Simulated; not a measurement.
# SnBr2: results and run times by method

SnBr2 has 3 atoms, and is taken here with a charge of +1 and with spin multiplicity 2. A run at the CCSD(T)/def2-SVP level (90 basis functions) needed 6.0 s, on 4 threads of an Arm Neoverse V2, building on an earlier run.

Neighbour distances: Sn–Br 2.62 Å, Br–Br 2.99 Å. Single points, computed with an electronic-structure code. Settings: unrestricted; no search from other starts. Each one ran with 4 threads of an Arm Neoverse V2.

| Method | Basis | Energy (hartree) | Correlation energy (hartree) | Wall time | Notes |
| --- | --- | --- | --- | --- | --- |
| PBE-D4 | def2-TZVP (146 functions) | −5361.63060 | – | 2.5 s | core potential; started from an earlier run; also forces |
| revPBE-D4 | def2-TZVP (146 functions) | −5362.01469 | – | 2.0 s | core potential; started from an earlier run |
| r²SCAN-D4 | def2-TZVP (146 functions) | −5362.44105 | – | 4.8 s | core potential; started from an earlier run |
| HF | STO-3G (63 functions) | −11052.48834 | – | 1.2 s |  |
| HSE06-D4 | def2-TZVP (146 functions) | −5361.81180 | – | 3.6 s | core potential; started from an earlier run |
| LC-ωPBE | def2-TZVP (146 functions) | −5361.68331 | – | 3.5 s | core potential; started from an earlier run |
| PBE0-D4 | def2-TZVP (146 functions) | −5361.80346 | – | 3.8 s | core potential; started from an earlier run |
| PBE-QIDH | def2-TZVP (146 functions) | −5360.97036 | – | 5.5 s | 22 frozen orbitals; core potential; started from an earlier run |
| MP2 | def2-TZVP (146 functions) | −5358.80226 | −0.82417 | 3.5 s | 22 frozen orbitals; core potential; started from an earlier run |
| RPA@PBE | def2-TZVP (146 functions) | −5359.12029 | −1.19596 | 3.7 s | 22 frozen orbitals; core potential; started from an earlier run |
| CCSD(T) | def2-SVP (90 functions) | −5357.89746 | −0.56026 | 6.0 s | 22 frozen orbitals; core potential; started from an earlier run |

No ratio to PBE-D4/def2-TZVP is drawn for the higher levels, since the runs differ in settings.

The CCSD(T)/def2-SVP run was launched with `dft run in.yaml --threads 4 --pin off --events-out ev --progress --plain --max-ram 3916MiB`.

Times are wall-clock times, each measured once on a shared host, where other jobs can slow it. The program was a development build of December 2026, and later builds may differ in speed. Results belong to these settings; their convergence is not shown here.
